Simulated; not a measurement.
# The cost of calculations on VOCl3

VOCl3 has 5 atoms, and is taken here as neutral and with spin multiplicity 3, which need not be its ground state. A run at the CCSD(T)/def2-SVP level (99 basis functions) took 84 s, on 2 threads of an Arm Neoverse V1.

Neighbour distances: V–Cl 2.18 to 2.51 Å, V–O 1.79 Å, O–Cl 1.72 Å. Single points, run with an electronic-structure code. Settings: unrestricted. Hardware for each run: 2 threads of an Arm Neoverse V1.
- MP2 (def2-TZVPP, 221 functions; 21 frozen orbitals): 1.8 min; energy −2397.63334 hartree, correlation energy −1.21241 hartree
- CCSD(T) (def2-SVP, 99 functions; 21 frozen orbitals): 84 s; energy −2396.62680 hartree, correlation energy −0.91882 hartree

No ratio is drawn from the two times, since the runs differ in settings.

Another geometry was used too. Neighbour distances: V–Cl 1.99 to 2.28 Å, V–O 1.66 Å, O–Cl 1.65 Å. Single point, computed with an electronic-structure code. Settings: def2-SVP (99 functions); unrestricted; no search from other starts. r²SCAN-D4 took 8.7 s on 2 threads of an Arm Neoverse V1. Result: energy −2399.12615 hartree.

The CCSD(T)/def2-SVP run was launched with `dft run input.yaml --threads 2 --pin off --max-ram 5220MiB --events-out events.jsonl --progress --plain --runs-dir runs`.

Each time is the wall time of a single run on a host shared with other jobs, which makes it rough. The program was a development build of December 2026, and later builds may differ in speed. Unless noted, its times include a search for a lower state from other starts. Results belong to these settings; their convergence is not shown here.
